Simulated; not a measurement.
# Timings for Li3Al2: PBE, CCSD(T) and more

Li3Al2 has 5 atoms, and is taken here with a charge of −1 and with spin multiplicity 1. A run at the CCSD(T)/def2-TZVPD level (137 basis functions) finished in 5.0 s, on 4 threads of an Arm Neoverse V1, building on an earlier run. Every run below took under ten seconds.

Neighbour distances: Al–Al 2.48 Å, Li–Al 2.69 to 2.76 Å. Single points, run with an electronic-structure code. Settings: def2-TZVPD (137 functions). Each one ran with 4 threads of an Arm Neoverse V1.
- PBE-D4 (no search from other starts; started from an earlier run): 1.2 s; energy −507.13044 hartree, HOMO–LUMO gap 0.64 eV
- r²SCAN-D4 (no search from other starts; started from an earlier run): 3.1 s; energy −507.38593 hartree, HOMO–LUMO gap 0.79 eV
- PBE0-D4: 1.4 s; energy −507.17572 hartree, HOMO–LUMO gap 1.51 eV
- CCSD(T) (10 frozen orbitals; no search from other starts; started from an earlier run): 5.0 s; energy −506.52768 hartree, correlation energy −0.36836 hartree

No ratio to PBE-D4 is drawn for r²SCAN-D4, PBE0-D4 or CCSD(T), because of different settings or a start from an earlier run. The highest filled level lies above zero in at least one run, where the extra charge is then held only by the finite basis.

The CCSD(T) run was launched with `dft run in.yaml --threads 4 --pin off --events-out ev --progress --plain --max-ram 3916MiB`.

Times are wall-clock times, each measured once on a shared host, where other jobs can slow it. The program was a development build of December 2026, and later builds may differ in speed. Unless noted, its times include a search for a lower state from other starts. The results hold for the settings shown, and need not be converged.
